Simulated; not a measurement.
# What PBEsol and HSE06 cost for Si108C107N

The system is a supercell of composition Si108C107N. A run at the HSE06 level (216 atoms, 1×1×1 shifted k mesh) finished in 3.7 min, on one NVIDIA GB200 GPU and 8 threads of an Arm Neoverse V2. Every run below took under five minutes.

Cell: 216 atoms, edges of 13.071 Å, angles of 90°, 10.34 Å³ per atom. Single point with forces, populations and analysis of states, computed with an electronic-structure code. Settings: plane waves to 420 eV with PAW; a 1×1×1 shifted k mesh; spin-polarised; symmetry off. HSE06 took 3.7 min on one NVIDIA GB200 GPU and 8 threads of an Arm Neoverse V2. Result: gap 0.19 eV, largest force 0.019 eV/Å, net moment 1.00 μB.

At one k point in this cell, the results of HSE06 may be off.

Starting cell: 216 atoms, edges of 13.071 Å, angles of 90°, 10.34 Å³ per atom. Its atoms' positions may differ from those above. Relaxation of the atoms, computed with an electronic-structure code. Further output: populations. Settings: plane waves to 420 eV with PAW; a 1×1×1 shifted k mesh; spin-polarised; symmetry off. PBEsol took 12 s on one NVIDIA GB200 GPU and 8 threads of an Arm Neoverse V2. Result: gap 0.05 eV, net moment 0.84 μB.

The HSE06 run was launched with `dft run in.yaml --threads 8 --pin off --max-ram 118750MiB --runs-dir r --events-out ev --progress --plain --backend cuda --devices 0, --max-vram 170GiB`.

Times are wall-clock times, each measured once on a host shared with other jobs, which makes it rough. Other jobs may have used the GPU too. The times of the program are those of a development build of December 2026. With spin, its times can include a search for a lower state. Gaps lie between the cell's highest filled and lowest empty level on the k mesh. Results belong to these settings; their convergence is not shown here.
